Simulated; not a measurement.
# The cost of calculations on C5H11Cl3Si

C5H11Cl3Si (SMILES CC(C)(C)C[Si](Cl)(Cl)Cl) has 20 atoms, and is taken here as neutral and with spin multiplicity 1. A run at the CCSD(T)/def2-TZVPP level (477 basis functions) finished in 34 s, on one NVIDIA H100 GPU and 4 threads of an AMD EPYC 7R13 (Zen 3). Every run below took under a minute.

Neighbour distances: Si–Cl 2.04 to 2.05 Å, Si–C 1.86 Å, C–C 1.53 to 1.54 Å, C–H 1.09 to 1.10 Å. Single points, run with an electronic-structure code. Each one ran with one NVIDIA H100 GPU and 4 threads of an AMD EPYC 7R13 (Zen 3).

| Method | Basis | Energy (hartree) | Correlation energy (hartree) | HOMO–LUMO gap (eV) | Dipole (D) | Wall time | Notes |
| --- | --- | --- | --- | --- | --- | --- | --- |
| LDA | def2-TZVPP (477 functions) | −1860.08015 | – | 6.57 | – | 7.0 s |  |
| revPBE-D4 | def2-TZVPP (477 functions) | −1867.23638 | – | 6.77 | – | 7.0 s |  |
| B97M-V | def2-TZVPP (477 functions) | −1867.14441 | – | 7.52 | – | 5.5 s |  |
| r²SCAN-D4 | def2-TZVPP (477 functions) | −1867.32918 | – | 7.41 | 2.37 | 7.0 s | also forces |
| BHLYP-D4 | def2-TZVPP (477 functions) | −1867.45951 | – | 11.12 | – | 4.0 s |  |
| HSE06-D4 | def2-TZVPP (477 functions) | −1866.71838 | – | 8.23 | – | 4.5 s |  |
| PBE0-D4 | def2-TZVPP (477 functions) | −1866.76192 | – | 9.00 | – | 4.8 s |  |
| B2PLYP | def2-TZVPP (477 functions) | −1866.85649 | – | – | – | 7.0 s | 25 frozen orbitals |
| MP2 | def2-QZVPP (895 functions) | −1865.22623 | −1.69223 | – | – | 8.5 s | 25 frozen orbitals |
| RPA@PBE | def2-TZVPP (477 functions) | −1865.97836 | −2.59801 | – | – | 9.0 s | 25 frozen orbitals |
| CCSD(T) | def2-TZVPP (477 functions) | −1865.21589 | −1.73776 | – | – | 34 s | 25 frozen orbitals |

No ratio to LDA/def2-TZVPP is drawn for the higher levels, because of different settings or a GPU on a shared host.

The CCSD(T)/def2-TZVPP run was launched with `dft run in.yaml --threads 4 --pin off --events-out ev --progress --plain --max-ram 66560MiB --backend cuda --devices 0, --max-vram 37GiB`.

Times are wall-clock times, each measured once on a host shared with other jobs, which makes it rough. Other jobs may have used the GPU too. The times of the program are those of a development build of December 2026. Unless noted, its times include a search for a lower state from other starts. The results hold for the settings shown, and need not be converged.
